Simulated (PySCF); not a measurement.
# LiBeH2Cl: results and run times by method

LiBeH2Cl has 5 atoms, and is taken here as neutral and with spin multiplicity 1. An NMR calculation at the PBE0/pcSseg-3 level (222 basis functions) took 28 s in PySCF, on 1 thread of an Arm Neoverse N1.

Neighbour distances include: Be–Cl 2.01 Å, Li–Cl 2.17 Å, Li–Be 2.35 Å, Be–H 1.35 to 1.44 Å. TDDFT calculation with polarisability, run with PySCF 2.14.0 (with in-house routines). Settings: def2-TZVPD (103 functions); density fitting. CAM-B3LYP (6 singlets and 2 triplets) took 7.7 s on 1 thread of an Arm Neoverse N1. Result: lowest singlet excitation 5.69 eV, HOMO–LUMO gap 8.01 eV.

The geometry is the same as above. NMR calculation with field gradients, computed with PySCF 2.14.0 (with in-house routines). Settings: pcSseg-3 (222 functions); density fitting. PBE0 took 28 s on 1 thread of an Arm Neoverse N1. Result: mean H shielding 27.28 ppm, HOMO–LUMO gap 6.17 eV.

Times are wall-clock times, each measured once on a shared host, where other jobs can slow it. Results belong to these settings; their convergence is not shown here.
